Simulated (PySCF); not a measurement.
# Timings for C6H11BO2: ωB97X-D and PBE0

C6H11BO2 (SMILES C=CCC1COBOC1) has 20 atoms, and is taken here as neutral and with spin multiplicity 1. An NMR calculation at the PBE0/pcSseg-1 level (208 basis functions) took 1.7 min in PySCF, on 1 thread of an Intel Xeon at 2.5 GHz. Every run below took under five minutes.

Neighbour distances include: C–O 1.41 Å, B–O 1.36 Å, C–C 1.33 to 1.53 Å, C–H 1.09 to 1.11 Å. NMR calculations, run with PySCF 2.14.0 (with in-house routines). Settings: pcSseg-1 (208 functions); density fitting. Hardware for each run: 1 thread of an Intel Xeon at 2.5 GHz.
- PBE0 (also field gradients): 1.7 min; mean C shielding 104.2 ppm, mean H shielding 27.54 ppm, HOMO–LUMO gap 7.75 eV
- ωB97X-D: 2.1 min; mean C shielding 104.5 ppm, mean H shielding 27.70 ppm, HOMO–LUMO gap 11.44 eV

No ratio is drawn from the two times, since the runs differ in settings.

Each time is the wall time of a single run on a shared host, where other jobs can slow it. Results belong to these settings; their convergence is not shown here.
